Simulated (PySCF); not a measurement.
# C5H15NOSi at 2 levels of theory: results, times and hardware

C5H15NOSi (SMILES CC(C)O[SiH2]N(C)C) has 23 atoms, and is taken here as neutral and with spin multiplicity 1. An NMR calculation at the PBE0/pcSseg-1 level (218 basis functions) needed 88 s in PySCF, on 1 thread of an Arm Neoverse N1.

Neighbour distances include: Si–O 1.67 Å, Si–N 1.73 Å, C–O 1.41 Å, C–N 1.44 Å. NMR calculations, computed with PySCF 2.14.0 (with in-house routines). Settings: pcSseg-1 (218 functions); density fitting. Each one ran with 1 thread of an Arm Neoverse N1.

| Method | Mean C shielding (ppm) | Mean H shielding (ppm) | HOMO–LUMO gap (eV) | Wall time | Notes |
| --- | --- | --- | --- | --- | --- |
| PBE0 | 144.1 | 28.94 | 7.52 | 88 s | also field gradients |
| mPW1PW91 | 143.3 | 29.00 | 7.60 | 75 s |  |

No ratio is drawn from the two times, since the runs differ in settings.

Each time is the wall time of a single run on a host shared with other jobs, which makes it rough. The results hold for the settings shown, and need not be converged.
